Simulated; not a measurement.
# How long does CCSD(T) take for Si2N2H8O3?

Si2N2H8O3 (SMILES N[SiH2]O[Si](N)(O)O) has 15 atoms, and is taken here as neutral and with spin multiplicity 1. A run at the CCSD(T)/def2-TZVPP level (351 basis functions) finished in 15 s, on one NVIDIA H100 GPU and 2 threads of an AMD EPYC 7R13 (Zen 3). Every run below took under a minute.

Neighbour distances include: Si–O 1.63 to 1.64 Å, Si–N 1.70 to 1.72 Å, Si–H 1.48 Å, O–H 0.96 Å. Single points, computed with an electronic-structure code. Hardware for each run: one NVIDIA H100 GPU and 2 threads of an AMD EPYC 7R13 (Zen 3).

| Method | Basis | Energy (hartree) | Correlation energy (hartree) | HOMO–LUMO gap (eV) | Dipole (D) | Wall time | Notes |
| --- | --- | --- | --- | --- | --- | --- | --- |
| PBE-D4 | def2-TZVPP (351 functions) | −918.76704 | – | 5.64 | 2.22 | 2.9 s | also forces |
| r²SCAN-D4 | def2-TZVPP (351 functions) | −919.22430 | – | 6.56 | 2.24 | 2.7 s | also forces |
| B3LYP-D4 | def2-TZVPP (351 functions) | −919.50682 | – | 7.40 | 2.25 | 3.6 s | also forces |
| PBE0-D4 | def2-TZVPP (351 functions) | −918.83522 | – | 7.98 | – | 2.9 s |  |
| ωB97X-V | def2-TZVPP (351 functions) | −919.23732 | – | 12.39 | – | 4.0 s |  |
| B2PLYP | def2-TZVPP (351 functions) | −918.97637 | – | – | – | 3.5 s | 15 frozen orbitals |
| MP2 | def2-QZVPP (665 functions) | −918.02159 | −1.48771 | – | – | 7.0 s | 15 frozen orbitals |
| CCSD(T) | def2-TZVPP (351 functions) | −917.96344 | −1.46608 | – | – | 15 s | 15 frozen orbitals |

No ratio to PBE-D4/def2-TZVPP is drawn for the higher levels, because of different settings or a GPU on a shared host.

The CCSD(T)/def2-TZVPP run was launched with `dft run in.yaml --threads 2 --pin off --events-out ev --progress --plain --max-ram 22528MiB --backend cuda --devices 0, --max-vram 18GiB`.

Times are wall-clock times, each measured once on a shared host, where other jobs can slow it. Other jobs may have used the GPU too. The program was a development build of December 2026, and later builds may differ in speed. Unless noted, its times include a search for a lower state from other starts. The results hold for the settings shown, and need not be converged.
